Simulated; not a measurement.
# What PBEsol and HSE06 cost for SrZn31S32

The system is a supercell of composition SrZn31S32 with a charge of +1 per cell. A run at the HSE06 level (64 atoms, 1×1×1 shifted k mesh) took 82 s, on one NVIDIA GB300 GPU and 8 threads of an Arm Neoverse V2. Every run below took under five minutes.

Cell: 64 atoms, edges of 10.713 Å, angles of 90°, 19.21 Å³ per atom. Single point with forces, populations and analysis of states, run with an electronic-structure code. Settings: plane waves to 420 eV with PAW; a 1×1×1 shifted k mesh; spin-polarised; symmetry off. HSE06 took 82 s on one NVIDIA GB300 GPU and 8 threads of an Arm Neoverse V2. Result: largest force 0.143 eV/Å.

At one k point in this cell, the results of HSE06 may be off.

Starting cell: 64 atoms, edges of 10.713 Å, angles of 90°, 19.21 Å³ per atom. Its atoms' positions may differ from those above. Relaxation of the atoms, computed with an electronic-structure code. Further output: populations. Settings: plane waves to 420 eV with PAW; a 1×1×1 shifted k mesh; spin-polarised; symmetry off. PBEsol took 12 s on one NVIDIA GB300 GPU and 8 threads of an Arm Neoverse V2. Result: no gap, net moment 0.73 μB.

The HSE06 run was launched with `dft run in.yaml --threads 8 --pin off --max-ram 118750MiB --runs-dir r --events-out ev --progress --plain --backend cuda --devices 0,`.

Each time is the wall time of a single run on a host shared with other jobs, which makes it rough. Other jobs may have used the GPU too. The program was a development build of December 2026, and later builds may differ in speed. With spin, its times can include a search for a lower state. The 1×1×1 mesh is coarse, and a denser one would cost more. Some runs may not have reached the lowest state. The results hold for the settings shown, and need not be converged.
